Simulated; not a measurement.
CH3FInNS at 2 levels of theory: results, times and hardware

CH3FInNS has 8 atoms, and is taken here with a charge of +1 and with spin multiplicity 2. A run at the CAM-B3LYP-D4/def2-TZVPD level (243 basis functions) finished in 29 s, on 4 threads of an Arm Neoverse V1. Every run below took under a minute.

Neighbour distances include: In–S 2.35 Å, In–F 1.96 Å, In–N 2.06 Å, C–N 1.26 Å. Single points with forces, run with an electronic-structure code. Settings: core potential. Hardware for each run: 4 threads of an Arm Neoverse V1.

Method        Basis                       Energy (hartree)  Wall time  Notes
PBEsol        def2-SVP (101 functions)    −780.35393        4.6 s      unrestricted
CAM-B3LYP-D4  def2-TZVPD (243 functions)  −782.55403        29 s       restricted open-shell

No ratio is drawn from the two times, since the runs differ in settings.

The CAM-B3LYP-D4/def2-TZVPD run was launched with:
    dft run in.yaml --threads 4 --pin off --events-out ev --progress --plain --max-ram 10444MiB

Each time is the wall time of a single run on a shared host, where other jobs can slow it. The times of the program are those of a development build of December 2026. Unless noted, its times include a search for a lower state from other starts. Results belong to these settings; their convergence is not shown here.
